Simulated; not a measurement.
# The cost of calculations on CH2O

CH2O has 4 atoms, and is taken here as neutral and with spin multiplicity 1. A geometry optimisation at the B3LYP-D4/def2-SVP level (38 basis functions) needed 20 s, on 1 thread of an Intel Xeon Platinum 8488C (Sapphire Rapids). Every run below took under a minute.

Neighbour distances at the start: C–O 1.13 Å. No bond of normal length joins CO, H and H, which come within 0.80 Å. Geometry optimisation, run with an electronic-structure code. Settings: def2-SVP (38 functions). B3LYP-D4 took 20 s on 1 thread of an Intel Xeon Platinum 8488C (Sapphire Rapids). Result: energy −114.40013 hartree, dipole 0.32 D.

Neighbour distances at the start: C–O 1.13 Å. No bond of normal length joins CO, H and H, which come within 0.78 Å. Geometry optimisation, run with an electronic-structure code. Settings: def2-SVP (38 functions); no search from other starts. PBE took 1.1 s on 1 thread of an Arm Neoverse V1. Result: energy −114.26027 hartree, dipole 0.33 D.

The B3LYP-D4 run was launched with `dft run input.yaml --threads 1 --pin off --max-ram 2048MiB --backend cpu --events-out ev --progress --plain --runs-dir out`.

Times are wall-clock times, each measured once on a host shared with other jobs, which makes it rough. The program was a development build of December 2026, and later builds may differ in speed. Unless noted, its times include a search for a lower state from other starts. The results hold for the settings shown, and need not be converged.
